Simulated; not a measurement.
# How long does CCSD(T) take for Al2NH2F2?

Al2NH2F2 has 7 atoms, and is taken here as neutral and with spin multiplicity 2. A run at the CCSD(T)/def2-SVP level (88 basis functions) took 19 s, on 2 threads of an Intel Xeon Platinum 8259CL (Cascade Lake). Every run below took under a minute.

Neighbour distances include: Al–Al 2.62 Å, Al–F 1.67 Å, Al–N 1.76 to 1.83 Å, Al–H 1.70 to 1.90 Å. Single points, run with an electronic-structure code. Settings: unrestricted. Hardware for each run: 2 threads of an Intel Xeon Platinum 8259CL (Cascade Lake).
- MP2 (def2-TZVPP, 205 functions; 13 frozen orbitals): 20 s; energy −739.50273 hartree, correlation energy −0.84767 hartree
- CCSD(T) (def2-SVP, 88 functions; 13 frozen orbitals): 19 s; energy −738.84190 hartree, correlation energy −0.68501 hartree

No ratio is drawn from the two times, since the runs differ in settings.

The CCSD(T)/def2-SVP run was launched with `dft run input.yaml --threads 2 --pin off --max-ram 4350MiB --events-out events.jsonl --progress --plain --runs-dir runs`.

Each time is the wall time of a single run on a shared host, where other jobs can slow it. The times of the program are those of a development build of December 2026. Unless noted, its times include a search for a lower state from other starts. The results hold for the settings shown, and need not be converged.
